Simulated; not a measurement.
# C2H10Si2 at 2 levels of theory: results, times and hardware

C2H10Si2 has 14 atoms, and is taken here as neutral and with spin multiplicity 1. A geometry optimisation at the r²SCAN-D4/6-31G* level (88 basis functions) finished in 85 s, on 2 threads of an AMD EPYC 7B13 (Zen 3).

Neighbour distances at the start: Si–C 1.91 Å, Si–H 1.47 to 1.49 Å, C–H 1.09 to 1.11 Å. No bond of normal length joins C2H6Si and SiH4, which come within 2.66 Å. Geometry optimisation, run with an electronic-structure code. Settings: 6-31G* (88 functions). r²SCAN-D4 took 85 s on 2 threads of an AMD EPYC 7B13 (Zen 3). Result: energy −661.07740 hartree, dipole 1.25 D.

Neighbour distances at the start: Si–C 1.93 Å, Si–H 1.48 to 1.51 Å, C–H 1.10 to 1.11 Å. No bond of normal length joins C2H6Si and SiH4, which come within 2.66 Å. Geometry optimisation, run with an electronic-structure code. Settings: 6-31G* (88 functions). PBE took 77 s on 2 threads of an Intel Xeon at 2.5 GHz (Skylake/Cascade Lake). Result: energy −660.75217 hartree, dipole 1.31 D.

The r²SCAN-D4 run was launched with `dft run input.yaml --threads 2 --pin off --max-ram 3072MiB --backend cpu --events-out ev --progress --plain --runs-dir out`.

Each time is the wall time of a single run on a host shared with other jobs, which makes it rough. The program was a development build of December 2026, and later builds may differ in speed. Unless noted, its times include a search for a lower state from other starts. The results hold for the settings shown, and need not be converged.
